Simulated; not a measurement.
# Timings for CH7BO2S: PBE, CCSD(T) and more

CH7BO2S has 12 atoms, and is taken here as neutral and with spin multiplicity 1. A run at the CCSD(T)/def2-TZVPP level (264 basis functions) needed 1.7 min, on 8 threads of an Arm Neoverse V2.

Neighbour distances include: B–O 1.37 Å, B–C 1.57 Å, S–H 1.34 Å, O–H 0.96 Å. No bond of normal length joins CH5BO2 and H2S, which come within 2.67 Å. The geometry need not be a minimum. Single points, run with an electronic-structure code. Each one ran with 8 threads of an Arm Neoverse V2.

| Method | Basis | Energy (hartree) | Correlation energy (hartree) | HOMO–LUMO gap (eV) | Wall time | Notes |
| --- | --- | --- | --- | --- | --- | --- |
| BLYP-D4 | def2-TZVPP (264 functions) | −615.98161 | – | – | 1.1 s |  |
| PBE-D4 | def2-TZVPP (264 functions) | −615.60510 | – | – | 1.1 s |  |
| B97M-V | def2-TZVPP (264 functions) | −615.90124 | – | – | 4.6 s |  |
| r²SCAN-D4 | def2-TZVPP (264 functions) | −615.89201 | – | – | 2.1 s |  |
| HF | STO-3G (36 functions) | −606.79468 | – | – | 0.10 s |  |
| B3LYP-D4 | def2-TZVPP (264 functions) | −616.07849 | – | – | 1.4 s |  |
| PBE0-D4 | def2-TZVPP (264 functions) | −615.65292 | – | 8.20 | 1.6 s |  |
| ωB97M-V | def2-TZVPP (264 functions) | −615.92487 | – | – | 4.1 s |  |
| B2PLYP | def2-TZVPP (264 functions) | −615.74666 | – | – | 2.8 s | 9 frozen orbitals |
| MP2 | def2-QZVPP (508 functions) | −615.16499 | −1.02653 | – | 16 s | 9 frozen orbitals |
| RPA@PBE | def2-TZVPP (264 functions) | −615.61173 | −1.55028 | – | 3.4 s | 9 frozen orbitals |
| CCSD(T) | def2-TZVPP (264 functions) | −615.15286 | −1.03624 | – | 1.7 min | 9 frozen orbitals |

At the same numerical settings on the same kind of machine, B2PLYP/def2-TZVPP took about 2.4 times as long as PBE-D4/def2-TZVPP, RPA@PBE/def2-TZVPP about 3.0 times and CCSD(T)/def2-TZVPP about 90 times. No ratio to PBE-D4/def2-TZVPP is drawn for MP2/def2-QZVPP, since the runs differ in settings.

The CCSD(T)/def2-TZVPP run was launched with `dft run in.yaml --threads 8 --pin off --events-out ev --progress --plain --max-ram 19148MiB`.

Times are wall-clock times, each measured once on a shared host, where other jobs can slow it. The program was a development build of December 2026, and later builds may differ in speed. Unless noted, its times include a search for a lower state from other starts. The results hold for the settings shown, and need not be converged.
